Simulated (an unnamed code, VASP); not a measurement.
# The cost of calculations on Li2Mg

The system is a crystal of composition Li2Mg. A run at the HSE06 level (3 atoms, 4×4×2 k mesh) finished in 2.2 min in VASP, with 1 MPI rank on an Intel Xeon Platinum 8375C (Ice Lake).

Starting cell: 6 atoms, space group P-3m1, edges of 3.112, 3.112 and 15.151 Å, angles of 90°, 90° and 120°, 21.18 Å³ per atom. Relaxation of cell and atoms, computed with the unnamed code. Settings: plane waves to 500 eV with PAW; a 12×12×2 k mesh; no spin polarisation; r²SCAN. Result: relaxed volume 21.42 Å³/atom, no gap.

The starting cell is the same as at the start above. Relaxation of cell and atoms, run with VASP 6.6.1. Settings: plane waves to 750 eV with PAW (Li_sv, Mg); an 8×8×2 k mesh; no spin polarisation. PBEsol took 2.3 min with 1 MPI rank on an AMD EPYC (Zen 5). Result: relaxed volume 20.99 Å³/atom, no gap.

Another cell: 3 atoms, space group P-3m1, edges of 3.033, 3.033 and 4.984 Å, angles of 90°, 90° and 120°, 13.23 Å³ per atom. Single point with forces and stress, computed with VASP 6.6.1. Settings: plane waves to 650 eV with PAW (Li_sv, Mg); a 4×4×2 k mesh; no spin polarisation. HSE06 took 2.2 min with 1 MPI rank on an Intel Xeon Platinum 8375C (Ice Lake). Result: pressure 28.6 GPa, largest force 3.408 eV/Å.

The forces show that the atoms are well away from equilibrium. The time of HSE06 includes a first step with PBE, which took 8.1 s.

Each step of the HSE06 run was launched with `mpirun -np 1 vasp_std > vasp.out`.

Each time is the wall time of a single run on a shared host, where other jobs can slow it. Results belong to these settings; their convergence is not shown here.
